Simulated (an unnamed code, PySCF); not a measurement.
C5H5OP at 4 levels of theory: results, times and hardware

C5H5OP (SMILES C=Cc1cpco1) has 12 atoms, and is taken here as neutral and with spin multiplicity 1. A run at the CCSD(T)/def2-SVP level (127 basis functions) took 31 s in the unnamed code, on 2 threads of an Arm Neoverse V2.

Neighbour distances: C–P 1.72 to 1.78 Å, C–O 1.35 to 1.36 Å, C–C 1.34 to 1.45 Å, C–H 1.09 to 1.10 Å. Single points, run with the unnamed code. Each run used 2 threads of an Arm Neoverse V2.

Method   Basis                       Energy (hartree)  Correlation energy (hartree)  Wall time  Notes
MP2      def2-TZVPP (298 functions)  −609.07743        −1.17119                      16 s       11 frozen orbitals
CCSD(T)  def2-SVP (127 functions)    −608.52345        −1.03969                      31 s       11 frozen orbitals

No cost ratio is given, since the runs differ in settings.

Another geometry was used too. Neighbour distances: C–P 1.71 to 1.76 Å, C–O 1.33 to 1.34 Å, C–C 1.33 to 1.45 Å, C–H 1.07 to 1.08 Å. NMR calculation, computed with PySCF 2.14.0 (with in-house routines). Settings: IGLO-II (197 functions); density fitting; mPW1PW91. Result: mean C shielding 40.5 ppm, mean H shielding 25.24 ppm, HOMO–LUMO gap 5.15 eV.

Neighbour distances: C–P 1.71 to 1.76 Å, C–O 1.33 to 1.34 Å, C–C 1.33 to 1.45 Å, C–H 1.07 to 1.08 Å. Single point, run with the unnamed code. Settings: def2-SVP (127 functions); no search from other starts. r²SCAN-D4 took 2.7 s on 2 threads of an Arm Neoverse V2. Result: energy −609.59107 hartree.

The CCSD(T)/def2-SVP run was launched with:
    dft run input.yaml --threads 2 --pin off --max-ram 4350MiB --events-out events.jsonl --progress --plain --runs-dir runs

Times are wall-clock times, each measured once on a host shared with other jobs, which makes it rough. The times of the unnamed code are those of a development build of December 2026. Unless noted, its times include a search for a lower state from other starts. Results belong to these settings; their convergence is not shown here.
